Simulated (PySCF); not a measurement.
# The cost of calculations on C5H4O2S

C5H4O2S (SMILES O=C(O)c1cccs1) has 12 atoms, and is taken here as neutral and with spin multiplicity 1. An NMR calculation at the PBE0/pcSseg-2 level (351 basis functions) took 54 s in PySCF, on 1 thread of an Intel Xeon 6975P-C (Granite Rapids). Every run below took under five minutes.

Neighbour distances include: C–S 1.70 to 1.71 Å, C–O 1.20 to 1.35 Å, C–C 1.37 to 1.46 Å, O–H 0.97 Å. NMR calculations, computed with PySCF 2.14.0 (with in-house routines). Settings: pcSseg-2 (351 functions); density fitting. Each one ran with 1 thread of an Intel Xeon 6975P-C (Granite Rapids).

| Method | Mean C shielding (ppm) | Mean H shielding (ppm) | HOMO–LUMO gap (eV) | Wall time | Notes |
| --- | --- | --- | --- | --- | --- |
| KT3 | 47.7 | 24.52 | 3.89 | 62 s |  |
| B97-2 | 40.3 | 24.34 | 5.41 | 51 s |  |
| PBE0 | 38.0 | 24.18 | 5.70 | 54 s | also field gradients |
| ωB97X-D | 36.1 | 24.26 | 9.16 | 68 s |  |

At the same numerical settings on the same kind of machine, ωB97X-D took about 1.1 times as long as KT3. No ratio to KT3 is drawn for PBE0, since the runs differ in settings.

Times are wall-clock times, each measured once on a host shared with other jobs, which makes it rough. Results belong to these settings; their convergence is not shown here.
